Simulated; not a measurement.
# How long does r²SCAN take for NbAu3O4?

The system is a crystal of composition NbAu3O4. A relaxation of cell and atoms at the r²SCAN+rVV10 level (8 atoms, 8×8×8 k mesh) needed 4.4 min, on 4 threads of an Arm Neoverse V1. Every run below took under five minutes.

Starting cell: 8 atoms, space group R3m, edges of 12.770 Å, angles of 15.2°, 15.53 Å³ per atom. Relaxation of cell and atoms, run with an electronic-structure code. Further output: fields on a grid. Settings: plane waves to 500 eV with PAW; an 8×8×8 k mesh; no spin polarisation. r²SCAN+rVV10 took 4.4 min on 4 threads of an Arm Neoverse V1. Result: relaxed volume 15.77 Å³/atom, no gap.

Starting cell: 8 atoms, space group R3m, edges of 11.430 Å, angles of 17.3°, 14.37 Å³ per atom. Relaxation of cell and atoms, run with an electronic-structure code. Settings: plane waves to 420 eV with PAW; an 8×8×8 k mesh; no spin polarisation. PBEsol took 4.0 min on 4 threads of an Arm Neoverse V1. Result: relaxed volume 15.53 Å³/atom, no gap.

The r²SCAN+rVV10 run was launched with `dft run input.yaml --threads 4 --pin off --max-ram 4608MiB --backend cpu --events-out ev --progress --plain --runs-dir out`.

Times are wall-clock times, each measured once on a host shared with other jobs, which makes it rough. The times of the program are those of a development build of December 2026. The results hold for the settings shown, and need not be converged.
